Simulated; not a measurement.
# Cs3: results and run times by method

Cs3 has 3 atoms, and is taken here with a charge of −1 and with spin multiplicity 1. A run at the CCSD(T)/def2-TZVPPD level (117 basis functions) finished in 24 s, on 4 threads of an Intel Xeon at 2.5 GHz, building on an earlier run. Every run below took under a minute.

Neighbour distances: Cs–Cs 5.11 Å. Single points, computed with an electronic-structure code. Settings: core potential; started from an earlier run. Hardware for each run: 4 threads of an Intel Xeon at 2.5 GHz.

| Method | Basis | Energy (hartree) | Correlation energy (hartree) | HOMO–LUMO gap (eV) | Wall time | Notes |
| --- | --- | --- | --- | --- | --- | --- |
| PBE | def2-TZVPD (96 functions) | −60.50068 | – | 0.49 | 2.5 s | no search from other starts |
| revPBE | def2-TZVPD (96 functions) | −60.57290 | – | 0.49 | 2.9 s | no search from other starts |
| B97M-V | def2-TZVPD (96 functions) | −60.52390 | – | 0.44 | 21 s | no search from other starts |
| r²SCAN | def2-TZVPD (96 functions) | −60.49278 | – | 0.57 | 4.3 s | no search from other starts |
| LC-ωPBE | def2-TZVPD (96 functions) | −60.52202 | – | 2.74 | 3.3 s | no search from other starts |
| PBE0 | def2-TZVPD (96 functions) | −60.47389 | – | 1.03 | 4.2 s | also forces |
| PBE-QIDH | def2-TZVPD (96 functions) | −60.28875 | – | – | 3.7 s | no frozen orbitals; no search from other starts |
| MP2 | def2-TZVPD (96 functions) | −59.92794 | −0.35659 | – | 2.6 s | no frozen orbitals; no search from other starts |
| RPA@PBE | def2-TZVPD (96 functions) | −60.12421 | −0.56657 | – | 6.0 s | no frozen orbitals; no search from other starts |
| CCSD(T) | def2-TZVPPD (117 functions) | −60.09600 | −0.52464 | – | 24 s | no frozen orbitals; no search from other starts |

No ratio to PBE/def2-TZVPD is drawn for the higher levels, because of different settings or a start from an earlier run. The highest filled level lies above zero in at least one run, where the extra charge is then held only by the finite basis.

The CCSD(T)/def2-TZVPPD run was launched with `dft run in.yaml --threads 4 --pin off --events-out ev --progress --plain --max-ram 3916MiB`.

Times are wall-clock times, each measured once on a host shared with other jobs, which makes it rough. The program was a development build of December 2026, and later builds may differ in speed. Unless noted, its times include a search for a lower state from other starts. The results hold for the settings shown, and need not be converged.
